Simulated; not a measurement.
# GaBHCl2F: results and run times by method

GaBHCl2F has 6 atoms, and is taken here as neutral and with spin multiplicity 3, which need not be its ground state. A run at the PBE0/def2-TZVPD level (232 basis functions) took 2.6 min, on 1 thread of an Arm Neoverse V1. Every run below took under five minutes.

Neighbour distances: Ga–Cl 2.73 Å, B–Cl 1.93 Å, B–F 1.41 Å, B–H 1.19 Å. Single point, computed with an electronic-structure code. Settings: def2-TZVPD (232 functions); unrestricted. PBE0 took 2.6 min on 1 thread of an Arm Neoverse V1. Result: energy −2969.95054 hartree.

Another geometry was used too. Neighbour distances: Ga–Cl 2.61 Å, B–Cl 1.85 Å, B–F 1.42 Å, B–H 1.17 Å. Single point, computed with an electronic-structure code. Settings: def2-SVP (101 functions); unrestricted; no search from other starts. r²SCAN-D4 took 9.0 s on 1 thread of an Arm Neoverse V1. Result: energy −2969.81104 hartree.

The PBE0/def2-TZVPD run was launched with `dft run input.yaml --threads 1 --pin off --max-ram 2610MiB --events-out events.jsonl --progress --plain --runs-dir runs`.

Times are wall-clock times, each measured once on a host shared with other jobs, which makes it rough. The program was a development build of December 2026, and later builds may differ in speed. Unless noted, its times include a search for a lower state from other starts. The results hold for the settings shown, and need not be converged.
